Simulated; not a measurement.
# C2H6BN at 11 levels of theory: results, times and hardware

C2H6BN (SMILES B1CCN1) has 10 atoms, and is taken here as neutral and with spin multiplicity 1. A run at the CCSD(T)/def2-TZVPP level (208 basis functions) took 45 s, on 2 threads of an AMD EPYC 9B14. Every run below took under a minute.

Neighbour distances include: C–N 1.46 Å, B–N 1.39 Å, C–C 1.55 Å, B–C 1.60 Å. Single points, computed with an electronic-structure code.

| Method | Basis | Energy (hartree) | Correlation energy (hartree) | HOMO–LUMO gap (eV) | Wall time | Hardware | Notes |
| --- | --- | --- | --- | --- | --- | --- | --- |
| LDA | def2-TZVPP (208 functions) | −158.00501 | – | 5.92 | 1.1 s | 2 threads, AMD EPYC 9B14 |  |
| BLYP-D4 | def2-TZVPP (208 functions) | −159.42275 | – | 5.98 | 1.9 s | 2 threads, AMD EPYC 9B14 |  |
| B97M-V | def2-TZVPP (208 functions) | −159.49091 | – | 6.58 | 5.5 s | 2 threads, AMD EPYC 9B14 |  |
| r²SCAN-D4 | def2-TZVPP (208 functions) | −159.38825 | – | – | 4.6 s | 2 threads, Arm Neoverse V1 |  |
| HSE06-D4 | def2-TZVPP (208 functions) | −159.28590 | – | 7.46 | 2.1 s | 2 threads, AMD EPYC 9B14 |  |
| LC-ωPBE | def2-TZVPP (208 functions) | −159.38453 | – | 13.26 | 2.0 s | 2 threads, AMD EPYC 9B14 |  |
| PBE0-D4 | def2-TZVPP (208 functions) | −159.29596 | – | 8.24 | 1.9 s | 2 threads, AMD EPYC 9B14 |  |
| PBE-QIDH | def2-TZVPP (208 functions) | −159.26695 | – | – | 3.5 s | 2 threads, AMD EPYC 9B14 | 4 frozen orbitals |
| MP2 | def2-QZVPP (408 functions) | −159.12221 | −0.69050 | – | 14 s | 2 threads, AMD EPYC 9B14 | 4 frozen orbitals |
| RPA@PBE | def2-TZVPP (208 functions) | −159.46504 | −1.07841 | – | 3.6 s | 2 threads, AMD EPYC 9B14 | 4 frozen orbitals |
| CCSD(T) | def2-TZVPP (208 functions) | −159.13474 | −0.71058 | – | 45 s | 2 threads, AMD EPYC 9B14 | 4 frozen orbitals |

On like hardware and at like settings, PBE-QIDH/def2-TZVPP took about 3.3 times as long as LDA/def2-TZVPP, RPA@PBE/def2-TZVPP about 3.4 times and CCSD(T)/def2-TZVPP about 42 times. No ratio to LDA/def2-TZVPP is drawn for r²SCAN-D4/def2-TZVPP or MP2/def2-QZVPP, since the runs differ in hardware or settings.

The CCSD(T)/def2-TZVPP run was launched with `dft run in.yaml --threads 2 --pin off --events-out ev --progress --plain --max-ram 4352MiB`.

Each time is the wall time of a single run on a host shared with other jobs, which makes it rough. The program was a development build of December 2026, and later builds may differ in speed. Unless noted, its times include a search for a lower state from other starts. Results belong to these settings; their convergence is not shown here.
